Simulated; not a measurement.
GaGePH6: results and run times by method

GaGePH6 (SMILES [GaH2][PH][GeH3]) has 9 atoms, and is taken here as neutral and with spin multiplicity 1. A run at the CCSD(T)/def2-SVP level (112 basis functions) needed 13 s, on 2 threads of an Arm Neoverse V2.

Neighbour distances include: Ge–P 2.36 Å, Ga–P 2.34 Å, Ge–H 1.55 to 1.56 Å, Ga–H 1.58 Å. Single points, run with an electronic-structure code. Hardware for each run: 2 threads of an Arm Neoverse V2.

Method   Basis                       Energy (hartree)  Correlation energy (hartree)  HOMO–LUMO gap (eV)  Dipole (D)  Wall time  Notes
PBE0     def2-TZVPD (205 functions)  −4346.17468       –                             5.31                0.62        11 s       also forces
MP2      def2-TZVPP (222 functions)  −4343.50979       −0.65296                      –                   –           6.9 s      23 frozen orbitals
CCSD(T)  def2-SVP (112 functions)    −4342.84846       −0.62348                      –                   –           13 s       23 frozen orbitals

No ratio to PBE0/def2-TZVPD is drawn for MP2/def2-TZVPP or CCSD(T)/def2-SVP, since the runs differ in settings.

Another geometry was used too. Neighbour distances include: Ge–P 2.31 Å, Ga–P 2.34 Å, Ge–H 1.50 to 1.51 Å, Ga–H 1.59 Å. Single point, computed with an electronic-structure code. Settings: def2-SVP (112 functions); no search from other starts. r²SCAN-D4 took 2.3 s on 2 threads of an Arm Neoverse V2. Result: energy −4346.15275 hartree, HOMO–LUMO gap 4.43 eV.

The CCSD(T)/def2-SVP run was launched with:
    dft run input.yaml --threads 2 --pin off --max-ram 4350MiB --events-out events.jsonl --progress --plain --runs-dir runs

Each time is the wall time of a single run on a host shared with other jobs, which makes it rough. The times of the program are those of a development build of December 2026. Unless noted, its times include a search for a lower state from other starts. The results hold for the settings shown, and need not be converged.
